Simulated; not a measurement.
Timings for C4H14SSn: PBE, CCSD(T) and more

C4H14SSn has 20 atoms, and is taken here as neutral and with spin multiplicity 1. A run at the CCSD(T)/def2-TZVPP level needed 18 s, on one NVIDIA H100 GPU and 2 threads of an AMD EPYC 7R13 (Zen 3).

Neighbour distances: Sn–C 2.16 Å, S–H 1.35 Å, C–H 1.10 Å. No bond of normal length joins C4H12Sn and H2S, which come within 2.67 Å. Single points, run with an electronic-structure code. Settings: def2-TZVPP; core potential.

Method     Energy (hartree)  Dipole (D)  Wall time  Hardware                                            Notes
LDA        −770.13094        0.86        2.3 s      8 threads, Intel Xeon 6975P-C (Granite Rapids)      also forces
PBE-D4     −773.01434        0.79        2.2 s      8 threads, Intel Xeon 6975P-C (Granite Rapids)      also forces
B97M-V     −773.32238        0.79        6.9 s      8 threads, Intel Xeon 6975P-C (Granite Rapids)      also forces
r²SCAN-D4  −773.36996        0.84        3.5 s      8 threads, Intel Xeon 6975P-C (Granite Rapids)      also forces
B3LYP-D4   −773.55216        0.78        5.9 s      8 threads, Intel Xeon 6975P-C (Granite Rapids)      also forces
PBE0-D4    −773.09235        0.83        6.9 s      8 threads, Intel Xeon 6975P-C (Granite Rapids)      also forces
ωB97M-V    −773.23151        0.78        11 s       8 threads, Intel Xeon 6975P-C (Granite Rapids)      also forces
PBE-QIDH   −772.78230        –           8.6 s      8 threads, Intel Xeon 6975P-C (Granite Rapids)
MP2        −771.83265        –           6.7 s      8 threads, Intel Xeon 6975P-C (Granite Rapids)
CCSD(T)    −771.95505        –           18 s       1 × NVIDIA H100 + 2 threads, AMD EPYC 7R13 (Zen 3)

On like hardware and at like settings, r²SCAN-D4 took about 1.6 times as long as PBE-D4, and ωB97M-V about 4.8 times. No ratio to PBE-D4 is drawn for PBE-QIDH, MP2 or CCSD(T), since the runs differ in hardware or settings.

The MP2 run was launched with:
    dft run input.yaml --threads 8 --pin off --max-ram 18432MiB --backend cpu --events-out ev --progress --plain --runs-dir out

Times are wall-clock times, each measured once on a shared host, where other jobs can slow it. Other jobs may have used the GPU too. The program was a development build of December 2026, and later builds may differ in speed. Unless noted, its times include a search for a lower state from other starts. The results hold for the settings shown, and need not be converged.
